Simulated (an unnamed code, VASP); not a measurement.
# LaPO4 at 2 levels of theory: results, times and hardware

The system is a periodic cell of composition LaPO4. A run at the r²SCAN level (24 atoms, 5×3×4 k mesh) took 3.3 min in the unnamed code, on 1 thread of an Intel Xeon Platinum 8259CL (Cascade Lake).

Cell: 24 atoms, space group P2_1/c, edges of 6.503, 7.071 and 8.280 Å, angles of 90°, 126.6° and 90°, 12.74 Å³ per atom. Single points with forces, stress, populations and field gradients, run with the unnamed code. Settings: a 5×3×4 k mesh. Hardware for each run: 1 thread of an Intel Xeon Platinum 8259CL (Cascade Lake).

| Method | Basis | Gap (eV) | Pressure (GPa) | Largest force (eV/Å) | Wall time | Notes |
| --- | --- | --- | --- | --- | --- | --- |
| PBE+SOC | fully relativistic PAW, 420 eV | 4.75 | 3.7 | 0.008 | 15 min | noncollinear spin |
| r²SCAN | PAW, 500 eV | 5.51 | −0.7 | 0.622 | 3.3 min | no spin polarisation |

No cost ratio is given, since the runs differ in settings.

The cell is the same as above. Single point with forces, stress and field gradients, run with VASP 6.6.1. Settings: plane waves to 580 eV with PAW (La, O, P); a 5×3×4 k mesh; no spin polarisation. r²SCAN result: gap 5.59 eV, pressure −1.7 GPa, largest force 0.720 eV/Å.

The forces show that the atoms are well away from equilibrium.

The r²SCAN (unnamed code) run was launched with `dft run input.yaml --threads 1 --pin off --max-ram 3072MiB --backend cpu --events-out ev --progress --plain --runs-dir out`.

Each time is the wall time of a single run on a shared host, where other jobs can slow it. The times of the unnamed code are those of a development build of December 2026. With spin, its times can include a search for a lower state. Gaps are read on the k mesh, which can miss the band edges. Results belong to these settings; their convergence is not shown here.
